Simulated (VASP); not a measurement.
Timings for Cs2MoF6: PBEsol and r²SCAN

The system is a crystal of composition Cs2MoF6. A relaxation of cell and atoms at the r²SCAN level (9 atoms, 5×5×5 k mesh) took 1.8 h in VASP, with 1 MPI rank on an AMD EPYC (Zen 5).

Starting cell: 9 atoms, space group Fm-3m, edges of 6.657 Å, angles of 60°, 23.18 Å³ per atom. Relaxations of cell and atoms, run with VASP 6.6.1. Further output: populations. Settings: spin-polarised. Hardware for each run: 1 MPI rank on an AMD EPYC (Zen 5).

Method  Basis                          k mesh  Relaxed volume (Å³/atom)  Gap (eV)  Net moment (μB)  Wall time
PBEsol  PAW (Cs_sv, F, Mo_sv), 600 eV  4×4×4   20.60                     none      2.00             13 min
r²SCAN  PAW (Cs_sv, F, Mo_sv), 660 eV  5×5×5   20.70                     none      2.00             1.8 h

No cost ratio is given, since the runs differ in settings. The time of r²SCAN includes a first relaxation with PBE, which took 22 min.

Each step of the r²SCAN run was launched with:
    mpirun -np 1 vasp_std > vasp.out

Each time is the wall time of a single run on a shared host, where other jobs can slow it. The results hold for the settings shown, and need not be converged.
